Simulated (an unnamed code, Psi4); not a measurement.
# AlIF2: results and run times by method

AlIF2 (SMILES [F][Al]([F])[I]) has 4 atoms, and is taken here as neutral and with spin multiplicity 3, which need not be its ground state.

Neighbour distances: Al–I 2.43 Å, Al–F 1.63 Å. Single points with forces, run with Psi4 1.11. Settings: def2-SVPD (105 functions); unrestricted; core potential. Each run used 1 thread of an Intel Xeon at 2.5 GHz (Skylake/Cascade Lake).
- BLYP: 96 s; energy −739.55481 hartree, dipole 4.32 D
- PBE: 1.7 min; energy −739.28215 hartree, dipole 4.35 D
- TPSS: 3.4 min; energy −739.52773 hartree, dipole 4.48 D
- r²SCAN: 2.9 min; energy −739.61855 hartree, dipole 4.77 D

At the same numerical settings on the same kind of machine, r²SCAN took about 1.8 times as long as BLYP.

Neighbour distances: Al–I 2.43 Å, Al–F 1.63 Å. Single point, computed with the unnamed code. Settings: def2-SVP (72 functions); unrestricted; core potential; B2PLYP (11 frozen orbitals). Result: energy −739.03593 hartree.

The B2PLYP/def2-SVP run was launched with `dft run in.yaml --threads 2 --pin off --events-out ev --progress --plain --max-ram 31744MiB --backend cpu`.

Times are wall-clock times, each measured once on a shared host, where other jobs can slow it. The unnamed code was a development build of December 2026. Results belong to these settings; their convergence is not shown here.
